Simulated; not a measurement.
# Timings for CHGa2: PBE, CCSDT(Q) and more

CHGa2 has 4 atoms, and is taken here with a charge of +1 and with spin multiplicity 3, which need not be its ground state. A run at the CCSDT(Q)/cc-pVTZ level (130 basis functions) finished in 49 s, on one NVIDIA H100 GPU and 2 threads of an AMD EPYC 7R13 (Zen 3). Every run below took under five minutes.

Neighbour distances: Ga–Ga 2.66 Å, Ga–C 1.97 Å, Ga–H 1.83 Å. Single points, computed with an electronic-structure code.

| Method | Basis | Energy (hartree) | Correlation energy (hartree) | Wall time | Hardware | Notes |
| --- | --- | --- | --- | --- | --- | --- |
| PBE | cc-pVTZ (130 functions) | −3887.36397 | – | 20 s | 1 × NVIDIA H100 + 2 threads, AMD EPYC 7R13 (Zen 3) | unrestricted |
| B97M-V | cc-pVTZ (130 functions) | −3887.25848 | – | 8.5 s | 1 × NVIDIA H100 + 2 threads, AMD EPYC 7R13 (Zen 3) | unrestricted |
| r²SCAN | cc-pVTZ (130 functions) | −3887.94471 | – | 23 s | 1 × NVIDIA H100 + 2 threads, AMD EPYC 7R13 (Zen 3) | unrestricted; also forces |
| HF | cc-pVTZ (130 functions) | −3884.61014 | – | 60 s | 1 thread, AMD EPYC 7R13 (Zen 3) | unrestricted |
| B3LYP | cc-pVTZ (130 functions) | −3888.09790 | – | 2.6 s | 1 × NVIDIA H100 + 2 threads, AMD EPYC 7R13 (Zen 3) | unrestricted |
| PBE0 | cc-pVTZ (130 functions) | −3887.43429 | – | 14 s | 1 × NVIDIA H100 + 2 threads, AMD EPYC 7R13 (Zen 3) | unrestricted; also forces |
| ωB97M-V | cc-pVTZ (130 functions) | −3887.76417 | – | 7.0 s | 1 × NVIDIA H100 + 2 threads, AMD EPYC 7R13 (Zen 3) | unrestricted; also forces |
| B2PLYP | cc-pVTZ (130 functions) | −3887.12636 | – | 9.0 s | 1 × NVIDIA H100 + 2 threads, AMD EPYC 7R13 (Zen 3) | 29 frozen orbitals; unrestricted |
| MP2 | cc-pVDZ (73 functions) | −3884.59305 | −0.16798 | 25 s | 1 thread, Arm Neoverse V1 | 29 frozen orbitals; restricted open-shell |
| RPA@PBE | cc-pVTZ (130 functions) | −3884.96132 | −0.44755 | 7.5 s | 1 × NVIDIA H100 + 2 threads, AMD EPYC 7R13 (Zen 3) | 29 frozen orbitals; unrestricted |
| MRCISD+Q(6,8) | STO-3G (42 functions) | −3839.69857 | – | 81 s | 1 thread, Arm Neoverse V1 | frozen core; restricted open-shell |
| CCSDT(Q) | cc-pVTZ (130 functions) | −3884.84252 | −0.26952 | 49 s | 1 × NVIDIA H100 + 2 threads, AMD EPYC 7R13 (Zen 3) | 29 frozen orbitals; restricted open-shell |

No ratio to PBE/cc-pVTZ is drawn for the higher levels, because of different hardware or settings or searches for a lower state. ⟨S²⟩ of the unrestricted determinant reaches 2.86, against 2.00 for a pure spin state. The T1 diagnostic reaches 0.089, so coupled cluster is less dependable here than usual.

The CCSDT(Q)/cc-pVTZ run was launched with `dft run in.yaml --threads 2 --pin off --events-out ev --progress --plain --max-ram 24576MiB --backend cuda --devices 0, --max-vram 18GiB`.

Each time is the wall time of a single run on a host shared with other jobs, which makes it rough. Other jobs may have used the GPU too. The program was a development build of December 2026, and later builds may differ in speed. Unless noted, its times include a search for a lower state from other starts. Results belong to these settings; their convergence is not shown here.
